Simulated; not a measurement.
# What PBE and RPA@PBE cost for Pd4H3

Pd4H3 has 7 atoms, and is taken here as neutral and with spin multiplicity 2. A run at the RPA@PBE/def2-TZVP level (178 basis functions) took 18 s, on 4 threads of an Intel Xeon Platinum 8259CL (Cascade Lake), building on an earlier run. Every run below took under a minute.

Neighbour distances: Pd–Pd 2.61 to 2.91 Å, Pd–H 1.65 to 1.98 Å. Single points, run with an electronic-structure code. Settings: unrestricted; no search from other starts. Hardware for each run: 4 threads of an Intel Xeon Platinum 8259CL (Cascade Lake).

| Method | Basis | Energy (hartree) | Correlation energy (hartree) | Dipole (D) | Wall time | Notes |
| --- | --- | --- | --- | --- | --- | --- |
| LDA | def2-TZVP (178 functions) | −512.62080 | – | – | 4.7 s | core potential; started from an earlier run |
| PBE-D4 | def2-TZVP (178 functions) | −513.59277 | – | 2.03 | 10 s | core potential; started from an earlier run; also forces |
| r²SCAN-D4 | def2-TZVP (178 functions) | −513.67000 | – | – | 17 s | core potential; started from an earlier run |
| HF | STO-3G (111 functions) | −19559.10071 | – | – | 54 s |  |
| B3LYP-D4 | def2-TZVP (178 functions) | −513.67511 | – | – | 21 s | core potential; started from an earlier run |
| BHLYP-D4 | def2-TZVP (178 functions) | −512.98880 | – | – | 39 s | core potential; started from an earlier run |
| PBE0-D4 | def2-TZVP (178 functions) | −513.43261 | – | – | 33 s | core potential; started from an earlier run |
| MP2 | def2-TZVP (178 functions) | −511.86015 | −1.97982 | – | 16 s | no frozen orbitals; core potential; started from an earlier run |
| RPA@PBE | def2-TZVP (178 functions) | −512.47304 | −2.78176 | – | 18 s | no frozen orbitals; core potential; started from an earlier run |

No ratio to PBE-D4/def2-TZVP is drawn for the higher levels, since the runs differ in settings. ⟨S²⟩ of the unrestricted determinant reaches 5.50, against 0.75 for a pure spin state.

The RPA@PBE/def2-TZVP run was launched with `dft run in.yaml --threads 4 --pin off --events-out ev --progress --plain --max-ram 8704MiB`.

Each time is the wall time of a single run on a host shared with other jobs, which makes it rough. The program was a development build of December 2026, and later builds may differ in speed. The results hold for the settings shown, and need not be converged.
